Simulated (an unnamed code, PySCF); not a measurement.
Timings for C6H4F3N: r²SCAN, CCSD(T) and more

C6H4F3N (SMILES FC(F)(F)c1ccccn1) has 14 atoms, and is taken here as neutral and with spin multiplicity 1. A run at the CCSD(T)/def2-SVP level (160 basis functions) needed 3.9 min in the unnamed code, on 2 threads of an Intel Xeon at 2.5 GHz (Skylake/Cascade Lake).

Neighbour distances: C–F 1.33 to 1.34 Å, C–N 1.33 Å, C–C 1.39 to 1.51 Å, C–H 1.09 to 1.10 Å. Single points, run with the unnamed code. Hardware for each run: 2 threads of an Intel Xeon at 2.5 GHz (Skylake/Cascade Lake).

Method   Basis                       Energy (hartree)  Correlation energy (hartree)  Wall time  Notes
MP2      def2-TZVPP (366 functions)  −584.41664        −1.86712                      66 s       10 frozen orbitals
CCSD(T)  def2-SVP (160 functions)    −583.42435        −1.56320                      3.9 min    10 frozen orbitals

No ratio is drawn from the two times, since the runs differ in settings.

Another geometry was used too. Neighbour distances: C–F 1.33 to 1.35 Å, C–N 1.32 Å, C–C 1.39 to 1.51 Å, C–H 1.08 Å. TDDFT calculation with polarisability, run with PySCF 2.14.0 (with in-house routines). Settings: def2-SVPD (241 functions); density fitting; PBE0 (6 singlets and 2 triplets). Result: lowest singlet excitation 4.88 eV, HOMO–LUMO gap 6.61 eV.

Neighbour distances: C–F 1.33 to 1.35 Å, C–N 1.32 Å, C–C 1.39 to 1.51 Å, C–H 1.08 Å. Single point, computed with the unnamed code. Settings: def2-SVP (160 functions); no search from other starts. r²SCAN-D4 took 7.2 s on 2 threads of an Intel Xeon at 2.5 GHz (Skylake/Cascade Lake). Result: energy −584.60888 hartree, HOMO–LUMO gap 4.55 eV.

The CCSD(T)/def2-SVP run was launched with:
    dft run input.yaml --threads 2 --pin off --max-ram 5220MiB --events-out events.jsonl --progress --plain --runs-dir runs

Times are wall-clock times, each measured once on a shared host, where other jobs can slow it. The times of the unnamed code are those of a development build of December 2026. Unless noted, its times include a search for a lower state from other starts. Results belong to these settings; their convergence is not shown here.
